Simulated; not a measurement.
# ZrP: results and run times by method

The system is a crystal of composition ZrP. A run at the HSE06 level (2 atoms, 6×6×6 k mesh) took 18 s, on 2 threads of an Arm Neoverse V2. Every run below took under a minute.

Cell: 2 atoms, space group Pm-3m, edges of 3.258 Å, angles of 90°, 17.29 Å³ per atom. Single points with forces and stress, computed with an electronic-structure code. Settings: no spin polarisation. Each one ran with 2 threads of an Arm Neoverse V2.

| Method | Basis | k mesh | Gap (eV) | Pressure (GPa) | Wall time | Notes |
| --- | --- | --- | --- | --- | --- | --- |
| PBE | PAW, 420 eV | 10×10×10 | none | 0.1 | 0.76 s |  |
| r²SCAN | PAW, 500 eV | 10×10×10 | none | 0.4 | 2.2 s | also populations and fields on a grid |
| HSE06 | PAW, 420 eV | 6×6×6 | none | −1.4 | 18 s | also populations and fields on a grid |

No ratio to PBE is drawn for r²SCAN or HSE06, since the runs differ in settings.

The HSE06 run was launched with `dft run input.yaml --threads 2 --pin off --max-ram 2662MiB --backend cpu --events-out ev --progress --plain --runs-dir out`.

Each time is the wall time of a single run on a shared host, where other jobs can slow it. The times of the program are those of a development build of December 2026. The results hold for the settings shown, and need not be converged.
